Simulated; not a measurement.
# BaRh2B2: results and run times by method

The system is a crystal of composition BaRh2B2. A run at the PBE0 level (5 atoms, 3×3×3 k mesh) finished in 31 s, on 2 threads of an Arm Neoverse V2. Every run below took under five minutes.

Starting cell: 5 atoms, space group I4/mmm, edges of 6.269 Å, angles of 143.6°, 143.6° and 52.4°, 17.24 Å³ per atom. Relaxations of cell and atoms, computed with an electronic-structure code. Settings: no spin polarisation.

| Method | Basis | k mesh | Relaxed volume (Å³/atom) | Gap (eV) | Wall time | Hardware | Notes |
| --- | --- | --- | --- | --- | --- | --- | --- |
| PBE | PAW, 420 eV | 14×14×14 | 17.65 | none | 3.4 min | 1 thread, Arm Neoverse V1 |  |
| PBEsol | PAW, 420 eV | 12×12×12 | 16.96 | none | 3.2 min | 1 thread, Arm Neoverse V1 | also fields on a grid |
| r²SCAN | PAW, 500 eV | 12×12×12 | 17.48 | none | 84 s | 1 thread, AMD EPYC 9R45 (Zen 5) |  |

No ratio to PBE is drawn for r²SCAN, since the runs differ in hardware and settings.

Another cell: 5 atoms, space group I4/mmm, edges of 3.910, 3.910 and 6.261 Å, angles of 71.8°, 71.8° and 90°, 17.17 Å³ per atom. Single point with forces, stress, DOS, Bader charges, populations and fields on a grid, run with an electronic-structure code. Settings: plane waves to 420 eV with PAW; a 3×3×3 k mesh; no spin polarisation. PBE0 took 31 s on 2 threads of an Arm Neoverse V2. Result: gap 0.86 eV, pressure −1.8 GPa, largest force 0.126 eV/Å.

The PBE0 run was launched with `dft run input.yaml --threads 2 --pin off --max-ram 5120MiB --backend cpu --events-out ev --progress --plain --runs-dir out`.

Times are wall-clock times, each measured once on a host shared with other jobs, which makes it rough. The program was a development build of December 2026, and later builds may differ in speed. Gaps are read on the k mesh, which can miss the band edges. The results hold for the settings shown, and need not be converged.
